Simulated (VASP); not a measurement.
# MoAs2Te2 at 3 levels of theory: results, times and hardware

The system is an interface cell of composition MoAs2Te2. A run at the HSE06 level (5 atoms, 6×6×1 k mesh) needed 23 min in VASP, with 1 MPI rank on an AMD EPYC 9R14 (Zen 4).

Cell: 5 atoms, edges of 3.549, 3.549 and 23.220 Å, angles of 90°, 90° and 120°. Single points with forces and stress, computed with VASP 6.6.1. Settings: no spin polarisation.

| Method | Basis | k mesh | Gap (eV) | Largest force (eV/Å) | Wall time | Hardware | Notes |
| --- | --- | --- | --- | --- | --- | --- | --- |
| PBEsol | PAW (As, Mo_sv, Te), 400 eV | 12×12×1 | 1.03 | 0.341 | 2.8 min | 1 MPI rank, AMD EPYC (Zen 3) |  |
| r²SCAN+rVV10 | PAW (As, Mo_sv, Te), 440 eV | 12×12×1 | 1.17 | 0.098 | 6.8 min | 1 MPI rank, Intel Xeon | also fields on a grid |
| HSE06 | PAW (As, Mo_sv, Te), 400 eV | 6×6×1 | 1.50 | 0.310 | 23 min | 1 MPI rank, AMD EPYC 9R14 (Zen 4) | also fields on a grid |

No ratio to PBEsol is drawn for r²SCAN+rVV10 or HSE06, since the runs differ in hardware and settings. The times of r²SCAN+rVV10 and HSE06 include a first step with PBE, which took 64 s and 31 s.

Each step of the HSE06 run was launched with `mpirun -np 1 vasp_std > vasp.out`.

Each time is the wall time of a single run on a host shared with other jobs, which makes it rough. Gaps lie between the cell's highest filled and lowest empty level on the k mesh. Results belong to these settings; their convergence is not shown here.
